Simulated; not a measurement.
# The cost of calculations on Ga7N7

Ga7N7 has 14 atoms, and is taken here with a charge of −1 and with spin multiplicity 2. A run at the MP2/pcseg-2 level (511 basis functions) needed 12 s, on one NVIDIA H100 GPU and 2 threads of an AMD EPYC 7R13 (Zen 3).

Neighbour distances: Ga–Ga 2.79 to 2.90 Å, Ga–N 1.82 to 1.96 Å. Single points, run with an electronic-structure code. Settings: unrestricted; no search from other starts; density fitting. Hardware for each run: one NVIDIA H100 GPU and 2 threads of an AMD EPYC 7R13 (Zen 3).

| Method | Basis | Energy (hartree) | Correlation energy (hartree) | Wall time | Notes |
| --- | --- | --- | --- | --- | --- |
| PBE-D4 | def2-TZVP (553 functions) | −13855.04481 | – | 31 s | started from an earlier run |
| B97M-V | def2-TZVP (553 functions) | −13854.76553 | – | 27 s | started from an earlier run |
| PBE0-D4 | def2-TZVP (553 functions) | −13855.22074 | – | 28 s |  |
| MP2 | pcseg-2 (511 functions) | −13846.42836 | −2.43304 | 12 s | 70 frozen orbitals |

No ratio to PBE-D4/def2-TZVP is drawn for B97M-V/def2-TZVP, PBE0-D4/def2-TZVP or MP2/pcseg-2, because of different settings or a start from an earlier run. ⟨S²⟩ of the unrestricted determinant reaches 2.80, against 0.75 for a pure spin state.

The MP2/pcseg-2 run was launched with `dft run in.yaml --threads 2 --pin off --events-out ev --progress --plain --max-ram 32768MiB --backend cuda --devices 0, --max-vram 18GiB`.

Each time is the wall time of a single run on a shared host, where other jobs can slow it. Other jobs may have used the GPU too. The times of the program are those of a development build of December 2026. The results hold for the settings shown, and need not be converged.
